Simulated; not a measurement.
# How long does CCSD(T) take for CH4F3HfN?

CH4F3HfN has 10 atoms, and is taken here as neutral and with spin multiplicity 1. A run at the CCSD(T)/def2-SVP level (122 basis functions) needed 47 s, on 2 threads of an Arm Neoverse V2. Every run below took under a minute.

Neighbour distances include: Hf–F 1.94 to 2.22 Å, Hf–N 1.83 Å, C–F 1.44 Å, N–H 1.01 Å. Single points, run with an electronic-structure code. Settings: core potential. Hardware for each run: 2 threads of an Arm Neoverse V2.

| Method | Basis | Energy (hartree) | Correlation energy (hartree) | Wall time | Notes |
| --- | --- | --- | --- | --- | --- |
| MP2 | def2-TZVPP (267 functions) | −442.25857 | −1.47196 | 9.0 s | 5 frozen orbitals |
| CCSD(T) | def2-SVP (122 functions) | −441.43480 | −1.15545 | 47 s | 5 frozen orbitals |

No cost ratio is given, since the runs differ in settings.

The CCSD(T)/def2-SVP run was launched with `dft run input.yaml --threads 2 --pin off --max-ram 5220MiB --events-out events.jsonl --progress --plain --runs-dir runs`.

Times are wall-clock times, each measured once on a host shared with other jobs, which makes it rough. The times of the program are those of a development build of December 2026. Unless noted, its times include a search for a lower state from other starts. Results belong to these settings; their convergence is not shown here.
